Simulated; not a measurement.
# The cost of calculations on GaH5S

GaH5S has 7 atoms, and is taken here as neutral and with spin multiplicity 1. A run at the CCSD(T)/def2-TZVPP level (160 basis functions) took 20 s, on 2 threads of an Intel Xeon Platinum 8259CL (Cascade Lake). Every run below took under a minute.

Neighbour distances: Ga–S 2.60 Å, Ga–H 1.57 to 1.58 Å, S–H 1.34 Å. Single points, run with an electronic-structure code. Each run used 2 threads of an Intel Xeon Platinum 8259CL (Cascade Lake).

| Method | Basis | Energy (hartree) | Correlation energy (hartree) | HOMO–LUMO gap (eV) | Wall time | Notes |
| --- | --- | --- | --- | --- | --- | --- |
| BLYP-D4 | def2-TZVPP (160 functions) | −2326.10463 | – | – | 1.5 s |  |
| PBE-D4 | def2-TZVPP (160 functions) | −2325.56808 | – | – | 1.6 s |  |
| B97M-V | def2-TZVPP (160 functions) | −2325.57791 | – | – | 6.5 s |  |
| r²SCAN-D4 | def2-TZVPP (160 functions) | −2326.00169 | – | – | 3.0 s |  |
| HF | STO-3G (32 functions) | −2296.93077 | – | – | 0.20 s |  |
| B3LYP-D4 | def2-TZVPP (160 functions) | −2326.12648 | – | – | 2.4 s |  |
| PBE0-D4 | def2-TZVPP (160 functions) | −2325.64588 | – | 7.44 | 2.2 s |  |
| ωB97M-V | def2-TZVPP (160 functions) | −2325.89367 | – | – | 6.5 s |  |
| PBE-QIDH | def2-TZVPP (160 functions) | −2325.22142 | – | – | 3.8 s | 14 frozen orbitals |
| MP2 | def2-QZVPP (309 functions) | −2324.44179 | −0.70988 | – | 14 s | 14 frozen orbitals |
| RPA@PBE | def2-TZVPP (160 functions) | −2324.40702 | −0.77462 | – | 3.4 s | 14 frozen orbitals |
| CCSD(T) | def2-TZVPP (160 functions) | −2324.17769 | −0.49814 | – | 20 s | 14 frozen orbitals |

With matching settings and hardware, PBE-QIDH/def2-TZVPP took about 2.4 times as long as PBE-D4/def2-TZVPP, RPA@PBE/def2-TZVPP about 2.2 times and CCSD(T)/def2-TZVPP about 13 times. No ratio to PBE-D4/def2-TZVPP is drawn for MP2/def2-QZVPP, since the runs differ in settings.

The CCSD(T)/def2-TZVPP run was launched with `dft run in.yaml --threads 2 --pin off --events-out ev --progress --plain --max-ram 4352MiB`.

Each time is the wall time of a single run on a shared host, where other jobs can slow it. The program was a development build of December 2026, and later builds may differ in speed. Unless noted, its times include a search for a lower state from other starts. Results belong to these settings; their convergence is not shown here.
